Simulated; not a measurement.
# GaGeNH4 at 3 levels of theory: results, times and hardware

GaGeNH4 (SMILES [NH2][Ga+][GeH2-]) has 7 atoms, and is taken here as neutral and with spin multiplicity 1. A run at the CCSD(T)/def2-TZVP level (151 basis functions) needed 29 s, on 2 threads of an Intel Xeon Platinum 8259CL (Cascade Lake). Every run below took under a minute.

Neighbour distances: Ga–Ge 2.50 Å, Ga–N 1.87 Å, Ge–H 1.62 Å, N–H 1.01 to 1.02 Å. Single points, run with an electronic-structure code. Each run used 2 threads of an Intel Xeon Platinum 8259CL (Cascade Lake).
- r²SCAN-D4 (def2-SVP, 98 functions; no search from other starts): 1.4 s; energy −4058.41006 hartree
- HF (STO-3G, 45 functions): 0.34 s; energy −4008.61711 hartree

No ratio is drawn from the two times, since the runs differ in settings.

Another geometry was used too. Neighbour distances: Ga–Ge 2.37 Å, Ga–N 1.82 Å, Ge–H 1.61 to 1.66 Å, N–H 1.01 Å. Single point, computed with an electronic-structure code. Settings: def2-TZVP (151 functions). CCSD(T) (19 frozen orbitals) took 29 s on 2 threads of an Intel Xeon Platinum 8259CL (Cascade Lake). Result: energy −4056.12303 hartree, correlation energy −0.72440 hartree.

The CCSD(T)/def2-TZVP run was launched with `dft run input.yaml --threads 2 --pin off --max-ram 4350MiB --events-out events.jsonl --progress --plain --runs-dir runs`.

Each time is the wall time of a single run on a shared host, where other jobs can slow it. The program was a development build of December 2026, and later builds may differ in speed. Unless noted, its times include a search for a lower state from other starts. The results hold for the settings shown, and need not be converged.
